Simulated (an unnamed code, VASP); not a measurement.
# Timings for LiTi2P3: r²SCAN

The system is a crystal of composition LiTi2P3. A relaxation of cell and atoms at the r²SCAN+rVV10 level (6 atoms, 12×12×4 k mesh) needed 3.7 h in VASP, with 1 MPI rank on an AMD EPYC (Zen 5).

Starting cell: 6 atoms, space group P-3m1, edges of 3.468, 3.468 and 9.066 Å, angles of 90°, 90° and 120°, 15.74 Å³ per atom. Relaxation of cell and atoms, run with VASP 6.6.1. Settings: plane waves to 830 eV with PAW (Li_sv, P, Ti_sv); a 12×12×4 k mesh; no spin polarisation. r²SCAN+rVV10 took 3.7 h with 1 MPI rank on an AMD EPYC (Zen 5). Result: relaxed volume 16.25 Å³/atom, no gap.

The time of r²SCAN+rVV10 includes a first relaxation with PBE, which took 31 min.

Starting cell: 6 atoms, space group P-3m1, edges of 3.968, 3.968 and 9.713 Å, angles of 90°, 90° and 120°, 22.08 Å³ per atom. Relaxation of cell and atoms, run with the unnamed code. Further output: fields on a grid. Settings: plane waves to 420 eV with PAW; a 6×6×2 k mesh; no spin polarisation; PBEsol. Result: relaxed volume 15.74 Å³/atom, no gap.

Each step of the r²SCAN+rVV10 run was launched with `mpirun -np 1 vasp_std > vasp.out`.

Times are wall-clock times, each measured once on a host shared with other jobs, which makes it rough. Results belong to these settings; their convergence is not shown here.
